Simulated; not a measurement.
# Au35: results and run times by method

The system is a supercell of composition Au35. A run at the r²SCAN level (35 atoms, 2×2×2 k mesh) needed 24 s, on one NVIDIA H100 GPU and 2 threads of an AMD EPYC 7R13 (Zen 3).

Cell: 35 atoms, edges of 8.821, 8.821 and 11.762 Å, angles of 60°, 18.49 Å³ per atom. Single points with forces, run with an electronic-structure code. Settings: a 2×2×2 k mesh; no spin polarisation. Hardware for each run: one NVIDIA H100 GPU and 2 threads of an AMD EPYC 7R13 (Zen 3).
- LDA (plane waves to 420 eV with PAW (an earlier set)): 17 s; no gap, largest force 0.093 eV/Å
- PBEsol (plane waves to 420 eV with PAW (an earlier set)): 12 s; no gap, largest force 0.069 eV/Å
- r²SCAN (plane waves to 500 eV with PAW (an earlier set)): 24 s; no gap, largest force 0.020 eV/Å

No ratio to LDA is drawn for r²SCAN, since the runs differ in settings.

Times are wall-clock times, each measured once on a host shared with other jobs, which makes it rough. Other jobs may have used the GPU too. The program was a development build of December 2026, and later builds may differ in speed. Results belong to these settings; their convergence is not shown here.
